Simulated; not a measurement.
# How long does r²SCAN take for InGeSiH3?

InGeSiH3 (SMILES [SiH]#[GeH-][InH+]) has 6 atoms, and is taken here as neutral and with spin multiplicity 1. A run at the r²SCAN-D4/def2-SVP level (91 basis functions) finished in 1.8 s, on 2 threads of an Intel Xeon Platinum 8259CL (Cascade Lake). Every run below took under ten seconds.

Neighbour distances include: In–Ge 2.67 Å, Ge–Si 2.46 Å, In–H 1.99 Å, Ge–H 1.67 Å. Single points, run with an electronic-structure code. Hardware for each run: 2 threads of an Intel Xeon Platinum 8259CL (Cascade Lake).

| Method | Basis | Energy (hartree) | HOMO–LUMO gap (eV) | Wall time | Notes |
| --- | --- | --- | --- | --- | --- |
| r²SCAN-D4 | def2-SVP (91 functions) | −2558.02789 | 1.41 | 1.8 s | no search from other starts; core potential |
| HF | STO-3G (57 functions) | −8021.79209 | – | 1.1 s |  |

No ratio is drawn from the two times, since the runs differ in settings.

The r²SCAN-D4/def2-SVP run was launched with `dft run input.yaml --threads 2 --pin off --max-ram 4350MiB --events-out events.jsonl --progress --plain --runs-dir runs`.

Times are wall-clock times, each measured once on a host shared with other jobs, which makes it rough. The program was a development build of December 2026, and later builds may differ in speed. Unless noted, its times include a search for a lower state from other starts. The results hold for the settings shown, and need not be converged.
